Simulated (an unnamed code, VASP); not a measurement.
# Timings for W16GeS36: PBE, r²SCANh and more

The system is a supercell of composition W16GeS36 with a charge of −4 per cell. A run at the r²SCANh level (53 atoms, 1×1×1 k mesh) took 23 min in VASP, on one NVIDIA H100 GPU and 4 MPI ranks on an AMD EPYC 7R13 (Zen 3).

Cell: 53 atoms, edges of 9.381, 9.381 and 12.165 Å, angles of 90°, 90° and 120°, 17.49 Å³ per atom. Single points with forces and stress, computed with VASP 6.6.1. Settings: a 1×1×1 k mesh; no spin polarisation.

| Method | Basis | Largest force (eV/Å) | Wall time | Hardware | Notes |
| --- | --- | --- | --- | --- | --- |
| PBE | PAW (Ge_d, S, W_sv), 410 eV | 0.072 | 5.5 min | 1 MPI rank, AMD EPYC (Zen 5) |  |
| r²SCANh | PAW (Ge_d, S, W_sv), 450 eV | 0.491 | 23 min | 1 × NVIDIA H100 + 4 MPI ranks, AMD EPYC 7R13 (Zen 3) | PRECFOCK = Fast |

No ratio is drawn from the two times, since the runs differ in hardware and settings. The time of r²SCANh includes a first step with PBE, which took 2.8 min. A busy host probably lengthened the run of r²SCANh.

Cell: 53 atoms, edges of 9.381, 9.381 and 12.165 Å, angles of 90°, 90° and 120°, 17.49 Å³ per atom. Its atoms' positions may differ from those above. Single points with forces, run with the unnamed code. Settings: no spin polarisation. Hardware for each run: 8 threads of an Arm Neoverse V2.

| Method | Basis | k mesh | Gap (eV) | Largest force (eV/Å) |
| --- | --- | --- | --- | --- |
| PBE | PAW (an earlier set), 420 eV | 2×2×2 shifted | 0.10 | 0.568 |
| r²SCAN | PAW (an earlier set), 500 eV | 1×1×1 shifted | 0.44 | 0.355 |

Each step of the r²SCANh run was launched with `mpirun -np 4 vasp_gam > vasp.out`.

Times are wall-clock times, each measured once on a host shared with other jobs, which makes it rough. Other jobs may have used the GPU too. The unnamed code was a development build of December 2026. Gaps lie between the cell's highest filled and lowest empty level on the k mesh. The 1×1×1 mesh is coarse, and a denser one would cost more. The results hold for the settings shown, and need not be converged.
